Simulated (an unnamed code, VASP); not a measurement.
# What HSE06 cost for K8I3Br5

The system is a periodic cell of composition K8I3Br5. A run at the HSE06 level (64 atoms, 1×1×1 k mesh) took 42 s in the unnamed code, on one NVIDIA GB300 GPU and 8 threads of an Arm Neoverse V2.

Cell: 64 atoms, space group P1, edges of 13.465 Å, angles of 90°, 38.14 Å³ per atom. Single point with forces, populations and analysis of states, run with the unnamed code. Settings: plane waves to 420 eV with PAW; a 1×1×1 k mesh; no spin polarisation. HSE06 took 42 s on one NVIDIA GB300 GPU and 8 threads of an Arm Neoverse V2. Result: gap 5.07 eV, largest force 0.019 eV/Å.

The cell is the same as above. Single point with forces and stress, run with VASP 6.6.1. Settings: plane waves to 500 eV with PAW (Br, I, K_sv); a 1×1×1 shifted k mesh; no spin polarisation; symmetry off; PBEsol. Result: gap 4.31 eV, pressure 0.0 GPa, largest force 0.021 eV/Å.

The HSE06 run was launched with `dft run in.yaml --threads 8 --pin off --max-ram 118750MiB --runs-dir r --events-out ev --progress --plain --backend cuda --devices 0,`.

Times are wall-clock times, each measured once on a host shared with other jobs, which makes it rough. Other jobs may have used the GPU too. The unnamed code was a development build of December 2026, and later builds may differ in speed. Gaps are read on the k mesh, which can miss the band edges. Results belong to these settings; their convergence is not shown here.
